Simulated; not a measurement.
# TaNO: results and run times by method

The system is a crystal of composition TaNO. A relaxation of cell and atoms at the r²SCAN+rVV10 level (6 atoms, 8×8×4 k mesh) took 54 s, on 2 threads of an Intel Xeon at 2.7 GHz.

Starting cell: 6 atoms, space group P4/nmm, edges of 3.165, 3.165 and 5.480 Å, angles of 90°, 9.15 Å³ per atom. Relaxation of cell and atoms, run with an electronic-structure code. Further output: fields on a grid. Settings: plane waves to 500 eV with PAW; an 8×8×4 k mesh; no spin polarisation. r²SCAN+rVV10 took 54 s on 2 threads of an Intel Xeon at 2.7 GHz. Result: relaxed volume 9.19 Å³/atom, no gap.

Starting cell: 6 atoms, space group P4/nmm, edges of 3.857, 3.857 and 4.714 Å, angles of 90°, 11.69 Å³ per atom. Relaxation of cell and atoms, run with an electronic-structure code. Settings: plane waves to 420 eV with PAW; a 4×4×4 k mesh; no spin polarisation. PBE took 59 s on 1 thread of an Intel Xeon at 2.7 GHz. Result: relaxed volume 12.02 Å³/atom, no gap.

The r²SCAN+rVV10 run was launched with `dft run input.yaml --threads 2 --pin off --max-ram 2211MiB --backend cpu --events-out ev --progress --plain --runs-dir out`.

Times are wall-clock times, each measured once on a host shared with other jobs, which makes it rough. The program was a development build of December 2026, and later builds may differ in speed. The results hold for the settings shown, and need not be converged.
